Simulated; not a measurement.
# C2HFGaO: results and run times by method

C2HFGaO (SMILES [CH][C]F.[O][Ga]) has 6 atoms, and is taken here as neutral and with spin multiplicity 2. A run at the r²SCAN-D4/def2-SVP level (93 basis functions) finished in 3.6 s, on 2 threads of an Arm Neoverse V1. Every run below took under ten seconds.

Neighbour distances: Ga–O 1.65 Å, C–F 1.30 Å, C–C 1.19 Å, C–H 1.05 Å. No bond of normal length joins C2HF and GaO, which come within 2.64 Å. Single points, run with an electronic-structure code. Settings: unrestricted. Each run used 2 threads of an Arm Neoverse V1.

| Method | Basis | Energy (hartree) | Wall time | Notes |
| --- | --- | --- | --- | --- |
| r²SCAN-D4 | def2-SVP (93 functions) | −2175.98785 | 3.6 s | no search from other starts |
| HF | STO-3G (39 functions) | −2148.13643 | 3.6 s |  |

No cost ratio is given, since the runs differ in settings. ⟨S²⟩ of the unrestricted determinant reaches 1.46, against 0.75 for a pure spin state.

The r²SCAN-D4/def2-SVP run was launched with `dft run input.yaml --threads 2 --pin off --max-ram 4350MiB --events-out events.jsonl --progress --plain --runs-dir runs`.

Each time is the wall time of a single run on a shared host, where other jobs can slow it. The times of the program are those of a development build of December 2026. Unless noted, its times include a search for a lower state from other starts. Results belong to these settings; their convergence is not shown here.
